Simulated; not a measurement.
# The cost of calculations on CH6ClGaN2

CH6ClGaN2 (SMILES C[NH][Ga]([NH2])[Cl]) has 11 atoms, and is taken here as neutral and with spin multiplicity 1. A run at the CCSD(T)/def2-TZVPP level (267 basis functions) finished in 4.4 min, on 4 threads of an Arm Neoverse V2. Every run below took under five minutes.

Neighbour distances include: Ga–Cl 2.14 Å, Ga–N 1.80 to 1.81 Å, C–N 1.44 Å, N–H 1.01 Å. Single points, run with an electronic-structure code. Each run used 4 threads of an Arm Neoverse V2.

| Method | Basis | Energy (hartree) | Correlation energy (hartree) | HOMO–LUMO gap (eV) | Dipole (D) | Wall time | Notes |
| --- | --- | --- | --- | --- | --- | --- | --- |
| LDA | def2-TZVPP (267 functions) | −2530.64849 | – | 4.20 | – | 1.3 s |  |
| BLYP-D4 | def2-TZVPP (267 functions) | −2536.46889 | – | 4.18 | – | 2.1 s |  |
| B97M-V | def2-TZVPP (267 functions) | −2535.93797 | – | 4.76 | – | 9.5 s |  |
| r²SCAN-D4 | def2-TZVPP (267 functions) | −2536.32376 | – | 4.92 | 2.74 | 5.0 s | also forces |
| HSE06-D4 | def2-TZVPP (267 functions) | −2535.85736 | – | 5.77 | – | 3.7 s |  |
| PBE0-D4 | def2-TZVPP (267 functions) | −2535.87413 | – | 6.55 | – | 3.4 s |  |
| ωB97X-V | def2-TZVPP (267 functions) | −2536.15759 | – | 10.98 | – | 8.5 s |  |
| PBE-QIDH | def2-TZVPP (267 functions) | −2535.43141 | – | – | – | 6.0 s | 17 frozen orbitals |
| MP2 | def2-QZVPP (510 functions) | −2534.57126 | −1.32539 | – | – | 26 s | 17 frozen orbitals |
| RPA@PBE | def2-TZVPP (267 functions) | −2534.72914 | −1.61609 | – | – | 7.0 s | 17 frozen orbitals |
| CCSD(T) | def2-TZVPP (267 functions) | −2534.27753 | −1.09242 | – | – | 4.4 min | 17 frozen orbitals |

On like hardware and at like settings, PBE-QIDH/def2-TZVPP took about 4.6 times as long as LDA/def2-TZVPP, RPA@PBE/def2-TZVPP about 5.4 times and CCSD(T)/def2-TZVPP about 200 times. No ratio to LDA/def2-TZVPP is drawn for r²SCAN-D4/def2-TZVPP or MP2/def2-QZVPP, since the runs differ in settings.

The CCSD(T)/def2-TZVPP run was launched with `dft run in.yaml --threads 4 --pin off --events-out ev --progress --plain --max-ram 10444MiB`.

Each time is the wall time of a single run on a shared host, where other jobs can slow it. The times of the program are those of a development build of December 2026. Unless noted, its times include a search for a lower state from other starts. Results belong to these settings; their convergence is not shown here.
